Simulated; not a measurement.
# The cost of calculations on CaMg

The system is a crystal of composition CaMg. A run at the r²SCAN level (6 atoms, 6×6×6 k mesh) took 13 s, on 4 threads of an AMD EPYC 7R43 (Zen 3). Every run below took under a minute.

Cell: 6 atoms, space group Amm2, edges of 5.535, 6.763 and 6.763 Å, angles of 48.1°, 90° and 90°, 31.42 Å³ per atom. Single points with forces, stress and bands on a path, computed with an electronic-structure code. Settings: a 6×6×6 k mesh; no spin polarisation. Hardware for each run: 4 threads of an AMD EPYC 7R43 (Zen 3).

| Method | Basis | Gap (eV) | Pressure (GPa) | Largest force (eV/Å) | Wall time |
| --- | --- | --- | --- | --- | --- |
| PBE | PAW, 420 eV | none | 0.0 | 0.053 | 10 s |
| r²SCAN | PAW, 500 eV | none | 0.0 | 0.025 | 13 s |

No cost ratio is given, since the runs differ in settings.

Starting cell: 6 atoms, space group Amm2, edges of 5.559, 6.716 and 6.716 Å, angles of 48.6°, 90° and 90°, 31.36 Å³ per atom. Relaxation of cell and atoms, computed with an electronic-structure code. Further output: fields on a grid. Settings: plane waves to 500 eV with PAW; a 4×6×6 k mesh; no spin polarisation. r²SCAN took 44 s on 4 threads of an AMD EPYC 7R43 (Zen 3). Result: relaxed volume 31.42 Å³/atom, no gap.

The r²SCAN (single point) run was launched with `dft run input.yaml --threads 4 --pin off --max-ram 5529MiB --backend cpu --events-out ev --progress --plain --runs-dir out`.

Times are wall-clock times, each measured once on a shared host, where other jobs can slow it. The times of the program are those of a development build of December 2026. Results belong to these settings; their convergence is not shown here.
